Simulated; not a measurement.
# ZrZn35O36: results and run times by method

The system is a supercell of composition ZrZn35O36. A run at the HSE06 level (72 atoms, 1×1×1 k mesh) took 3.5 min, on 8 threads of an Intel Xeon at 2.5 GHz (Skylake/Cascade Lake), building on an earlier run. Every run below took under five minutes.

Cell: 72 atoms, edges of 9.840, 9.840 and 10.588 Å, angles of 90°, 90° and 120°, 12.33 Å³ per atom. Single points with forces, run with an electronic-structure code. Settings: no spin polarisation. Each one ran with 8 threads of an Intel Xeon at 2.5 GHz (Skylake/Cascade Lake).
- PBE (plane waves to 420 eV with PAW (an earlier set); 2×2×2 shifted mesh; started from an earlier run; also populations and analysis of states): 76 s; gap 0.70 eV, largest force 0.055 eV/Å
- r²SCAN (plane waves to 500 eV with PAW (an earlier set); 2×2×2 shifted mesh): 2.5 min; gap 0.73 eV, largest force 0.077 eV/Å
- HSE06 (plane waves to 420 eV with PAW (an earlier set); 1×1×1 mesh; started from an earlier run; also populations and analysis of states): 3.5 min; gap 2.76 eV, largest force 0.299 eV/Å

No ratio to PBE is drawn for r²SCAN or HSE06, since the runs differ in settings. At one k point in this cell, the results of HSE06 may be off.

The HSE06 run was launched with `dft run input.yaml --threads 8 --pin off --max-ram 19783MiB --backend cpu --events-out ev --progress --plain --runs-dir out`.

Times are wall-clock times, each measured once on a host shared with other jobs, which makes it rough. The program was a development build of December 2026, and later builds may differ in speed. Gaps lie between the cell's highest filled and lowest empty level on the k mesh. The 1×1×1 mesh is coarse, and a denser one would cost more. Results belong to these settings; their convergence is not shown here.
